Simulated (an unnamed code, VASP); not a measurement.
# What PBE and HSE06 cost for TlAs

The system is a crystal of composition TlAs. A run at the HSE06 level (2 atoms, 6×6×6 k mesh) needed 37 s in the unnamed code, on 2 threads of an AMD EPYC 7R43 (Zen 3).

Cell: 2 atoms, space group Fm-3m, edges of 4.124 Å, angles of 60°, 24.79 Å³ per atom. Single points with forces and stress, computed with the unnamed code. Settings: no spin polarisation.
- PBE (plane waves to 420 eV with PAW; 6×6×6 mesh): 0.53 s on 4 threads of an Arm Neoverse V1; no gap, pressure 2.0 GPa
- r²SCAN (plane waves to 500 eV with PAW; 8×8×8 mesh; also bands on a path): 3.5 s on 2 threads of an AMD EPYC 7R43 (Zen 3); no gap, pressure 0.2 GPa
- HSE06 (plane waves to 420 eV with PAW; 6×6×6 mesh; also fields on a grid): 37 s on 2 threads of an AMD EPYC 7R43 (Zen 3); no gap, pressure −0.7 GPa

No ratio to PBE is drawn for r²SCAN or HSE06, since the runs differ in hardware and settings.

Starting cell: 2 atoms, space group Fm-3m, edges of 4.177 Å, angles of 60°, 25.76 Å³ per atom. Relaxation of cell and atoms, run with VASP 6.6.1. Settings: plane waves to 600 eV with PAW (As, Tl_d); a 6×6×6 k mesh; no spin polarisation; r²SCAN. Result: relaxed volume 24.80 Å³/atom, no gap.

The HSE06 run was launched with `dft run input.yaml --threads 2 --pin off --max-ram 2211MiB --backend cpu --events-out ev --progress --plain --runs-dir out`.

Each time is the wall time of a single run on a host shared with other jobs, which makes it rough. The unnamed code was a development build of December 2026, and later builds may differ in speed. The results hold for the settings shown, and need not be converged.
